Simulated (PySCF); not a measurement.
# AlH3S2: results and run times by method

AlH3S2 has 6 atoms, and is taken here with a charge of +2 and with spin multiplicity 1. An NMR calculation at the PBE0/aug-pcSseg-2 level (246 basis functions) finished in 23 s in PySCF, on 1 thread of an Arm Neoverse V1. Every run below took under a minute.

Neighbour distances: Al–S 2.11 to 2.35 Å, S–H 1.37 to 1.38 Å. TDDFT calculation with polarisability, computed with PySCF 2.14.0 (with in-house routines). Settings: def2-SVPD (102 functions); density fitting. CAM-B3LYP (6 singlets and 2 triplets) took 5.2 s on 1 thread of an Arm Neoverse V1. Result: lowest singlet excitation 3.03 eV, HOMO–LUMO gap 6.63 eV.

The geometry is the same as above. NMR calculation with field gradients and a triplet excitation, computed with PySCF 2.14.0 (with in-house routines). Settings: aug-pcSseg-2 (246 functions); density fitting. PBE0 took 23 s on 1 thread of an Arm Neoverse V1. Result: mean H shielding 25.34 ppm, HOMO–LUMO gap 4.41 eV.

Each time is the wall time of a single run on a host shared with other jobs, which makes it rough. Results belong to these settings; their convergence is not shown here.
